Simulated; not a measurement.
The cost of calculations on Na2TiTe3

The system is a crystal of composition Na2TiTe3. A run at the r²SCAN level (6 atoms, 8×8×4 k mesh) needed 2.7 min, on 1 thread of an Arm Neoverse V1.

Starting cell: 6 atoms, space group Cm, edges of 7.902, 7.902 and 4.827 Å, angles of 97.5°, 97.5° and 40.9°, 32.58 Å³ per atom. Relaxation of cell and atoms, computed with an electronic-structure code. Settings: plane waves to 420 eV with PAW; an 8×8×8 k mesh; no spin polarisation. PBE took 18 min on 1 thread of an Arm Neoverse V1. Result: relaxed volume 32.78 Å³/atom, gap 0.31 eV.

Another cell: 6 atoms, space group Cm, edges of 7.414, 7.414 and 7.912 Å, angles of 116.5°, 116.5° and 34.4°, 36.17 Å³ per atom. Single point with forces and stress, run with an electronic-structure code. Settings: plane waves to 500 eV with PAW; an 8×8×4 k mesh; no spin polarisation. r²SCAN took 2.7 min on 1 thread of an Arm Neoverse V1. Result: gap 1.10 eV, pressure −0.5 GPa, largest force 0.164 eV/Å.

The r²SCAN run was launched with:
    dft run input.yaml --threads 1 --pin off --max-ram 2560MiB --backend cpu --events-out ev --progress --plain --runs-dir out

Each time is the wall time of a single run on a shared host, where other jobs can slow it. The program was a development build of December 2026, and later builds may differ in speed. Gaps are read on the k mesh, which can miss the band edges. Results belong to these settings; their convergence is not shown here.
